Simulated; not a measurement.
# What PBE and HSE06 cost for Sr4P2O

The system is a crystal of composition Sr4P2O. A run at the HSE06 level (7 atoms, 4×4×4 k mesh) finished in 1.8 min, on 4 threads of an Arm Neoverse V2.

Cell: 7 atoms, space group I4/mmm, edges of 8.689 Å, angles of 147.9°, 147.9° and 46°, 26.37 Å³ per atom. Single points with forces, stress and bands on a path, run with an electronic-structure code. Settings: no spin polarisation. Hardware for each run: 4 threads of an Arm Neoverse V2.

| Method | Basis | k mesh | Gap (eV) | Pressure (GPa) | Largest force (eV/Å) | Wall time | Notes |
| --- | --- | --- | --- | --- | --- | --- | --- |
| PBE | PAW, 420 eV | 8×8×8 | 1.22 | 0.5 | 0.080 | 7.4 s |  |
| r²SCAN | PAW, 500 eV | 8×8×8 | 1.57 | 0.0 | 0.002 | 12 s |  |
| HSE06 | PAW, 420 eV | 4×4×4 | 1.93 | −0.2 | 0.031 | 1.8 min |  |
| PBE0 | PAW, 420 eV | 4×4×4 | 2.59 | −0.3 | 0.029 | 2.1 min | also fields on a grid |

No ratio to PBE is drawn for r²SCAN, HSE06 or PBE0, since the runs differ in settings.

Starting cell: 7 atoms, space group I4/mmm, edges of 8.714 Å, angles of 147.9°, 147.9° and 46.1°, 26.65 Å³ per atom. Relaxation of cell and atoms, computed with an electronic-structure code. Settings: plane waves to 500 eV with PAW; a 6×6×6 k mesh; no spin polarisation. r²SCAN took 23 s on 4 threads of an Arm Neoverse V2. Result: relaxed volume 26.37 Å³/atom, gap 1.57 eV.

The HSE06 run was launched with `dft run input.yaml --threads 4 --pin off --max-ram 5529MiB --backend cpu --events-out ev --progress --plain --runs-dir out`.

Times are wall-clock times, each measured once on a host shared with other jobs, which makes it rough. The program was a development build of December 2026, and later builds may differ in speed. Gaps are read on the k mesh, which can miss the band edges. The results hold for the settings shown, and need not be converged.
